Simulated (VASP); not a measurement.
# What PBEsol and r²SCAN cost for Li2Pt

The system is a crystal of composition Li2Pt. A run at the r²SCAN level (3 atoms, 7×7×7 k mesh) took 1.8 min in VASP, with 1 MPI rank on an AMD EPYC (Zen 5). Every run below took under five minutes.

Cell: 3 atoms, space group Fm-3m, edges of 3.681 Å, angles of 60°, 11.76 Å³ per atom. Single point with fields on a grid, computed with VASP 6.6.1. Settings: plane waves to 520 eV with PAW (Li_sv, Pt); an 11×11×11 k mesh; no spin polarisation. PBEsol took 63 s with 1 MPI rank on an AMD EPYC 7R13 (Zen 3). Result: no gap.

Another cell: 3 atoms, space group Fm-3m, edges of 4.144 Å, angles of 60°, 16.77 Å³ per atom. Single point, run with VASP 6.6.1. Settings: plane waves to 830 eV with PAW (Li_sv, Pt); a 7×7×7 k mesh; no spin polarisation. r²SCAN took 1.8 min with 1 MPI rank on an AMD EPYC (Zen 5). Result: gap 1.12 eV, pressure 0.3 GPa.

The time of r²SCAN includes a first step with PBE, which took 18 s.

Each step of the r²SCAN run was launched with `mpirun -np 1 vasp_std > vasp.out`.

Times are wall-clock times, each measured once on a host shared with other jobs, which makes it rough. Gaps are read on the k mesh, which can miss the band edges. Results belong to these settings; their convergence is not shown here.
